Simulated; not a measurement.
BSi2H7SO: results and run times by method

BSi2H7SO (SMILES BO[SiH2]S[SiH3]) has 12 atoms, and is taken here as neutral and with spin multiplicity 1. A run at the CCSD(T)/def2-TZVPP level (286 basis functions) finished in 4.0 min, on 4 threads of an Arm Neoverse V1.

Neighbour distances include: Si–S 2.12 to 2.14 Å, Si–O 1.65 Å, B–O 1.35 Å, Si–H 1.48 to 1.49 Å. Single points, computed with an electronic-structure code. Each one ran with 4 threads of an Arm Neoverse V1.

Method     Basis                       Energy (hartree)  Correlation energy (hartree)  HOMO–LUMO gap (eV)  Dipole (D)  Wall time  Notes
PBE-D4     def2-TZVPP (286 functions)  −1081.05224       –                             4.88                0.96        3.5 s      also forces
r²SCAN-D4  def2-TZVPP (286 functions)  −1081.52042       –                             5.57                0.93        7.0 s      also forces
B3LYP-D4   def2-TZVPP (286 functions)  −1081.74448       –                             6.59                0.94        7.5 s      also forces
PBE0-D4    def2-TZVPP (286 functions)  −1081.15648       –                             7.09                –           4.7 s
ωB97X-V    def2-TZVPP (286 functions)  −1081.47456       –                             11.57               –           12 s
B2PLYP     def2-TZVPP (286 functions)  −1081.20856       –                             –                   –           7.5 s      17 frozen orbitals
MP2        def2-QZVPP (534 functions)  −1080.08906       −0.82066                      –                   –           35 s       17 frozen orbitals
CCSD(T)    def2-TZVPP (286 functions)  −1080.08853       −0.85497                      –                   –           4.0 min    17 frozen orbitals

At the same numerical settings on the same kind of machine, r²SCAN-D4/def2-TZVPP took about 2.0 times as long as PBE-D4/def2-TZVPP, and B3LYP-D4/def2-TZVPP about 2.1 times. No ratio to PBE-D4/def2-TZVPP is drawn for the other higher levels, since the runs differ in settings.

The CCSD(T)/def2-TZVPP run was launched with:
    dft run in.yaml --threads 4 --pin off --events-out ev --progress --plain --max-ram 10444MiB

Times are wall-clock times, each measured once on a shared host, where other jobs can slow it. The program was a development build of December 2026, and later builds may differ in speed. Unless noted, its times include a search for a lower state from other starts. The results hold for the settings shown, and need not be converged.
